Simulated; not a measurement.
# The cost of calculations on Rb2MgF4

The system is a crystal of composition Rb2MgF4. A relaxation of cell and atoms at the r²SCAN+rVV10 level (7 atoms, 6×6×6 k mesh) finished in 77 s, on 4 threads of an Arm Neoverse V1. Every run below took under five minutes.

Starting cell: 7 atoms, space group I-42m, edges of 6.480 Å, angles of 120.6°, 120.6° and 89°, 27.26 Å³ per atom. Relaxation of cell and atoms, run with an electronic-structure code. Settings: plane waves to 500 eV with PAW; a 6×6×6 k mesh; no spin polarisation. r²SCAN+rVV10 took 77 s on 4 threads of an Arm Neoverse V1. Result: relaxed volume 26.15 Å³/atom, gap 6.26 eV.

Starting cell: 7 atoms, space group I-42m, edges of 5.980 Å, angles of 132.9°, 132.9° and 68.8°, 16.09 Å³ per atom. Relaxation of cell and atoms, run with an electronic-structure code. Settings: plane waves to 420 eV with PAW; a 6×6×6 k mesh; no spin polarisation. PBEsol took 87 s on 4 threads of an Arm Neoverse V1. Result: relaxed volume 27.26 Å³/atom, gap 5.67 eV.

The r²SCAN+rVV10 run was launched with `dft run input.yaml --threads 4 --pin off --max-ram 4608MiB --backend cpu --events-out ev --progress --plain --runs-dir out`.

Each time is the wall time of a single run on a host shared with other jobs, which makes it rough. The times of the program are those of a development build of December 2026. Gaps are read on the k mesh, which can miss the band edges. Results belong to these settings; their convergence is not shown here.
